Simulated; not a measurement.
# Si2H2OClF at 2 levels of theory: results, times and hardware

Si2H2OClF (SMILES O[Si](Cl)[SiH+]F) has 7 atoms, and is taken here with a charge of +1 and with spin multiplicity 2. A run at the r²SCAN-D4/def2-SVP level (92 basis functions) finished in 2.7 s, on 2 threads of an Intel Xeon Platinum 8259CL (Cascade Lake).

Neighbour distances include: Si–Cl 1.96 Å, Si–Si 2.28 Å, Si–F 1.60 Å, Si–O 1.59 Å. Single points, computed with an electronic-structure code. Settings: unrestricted. Hardware for each run: 2 threads of an Intel Xeon Platinum 8259CL (Cascade Lake).
- r²SCAN-D4 (def2-SVP, 92 functions; no search from other starts): 2.7 s; energy −1214.61925 hartree
- HF (STO-3G, 39 functions): 0.52 s; energy −1198.65626 hartree

No ratio is drawn from the two times, since the runs differ in settings.

The r²SCAN-D4/def2-SVP run was launched with `dft run input.yaml --threads 2 --pin off --max-ram 4350MiB --events-out events.jsonl --progress --plain --runs-dir runs`.

Each time is the wall time of a single run on a host shared with other jobs, which makes it rough. The program was a development build of December 2026, and later builds may differ in speed. Unless noted, its times include a search for a lower state from other starts. The results hold for the settings shown, and need not be converged.
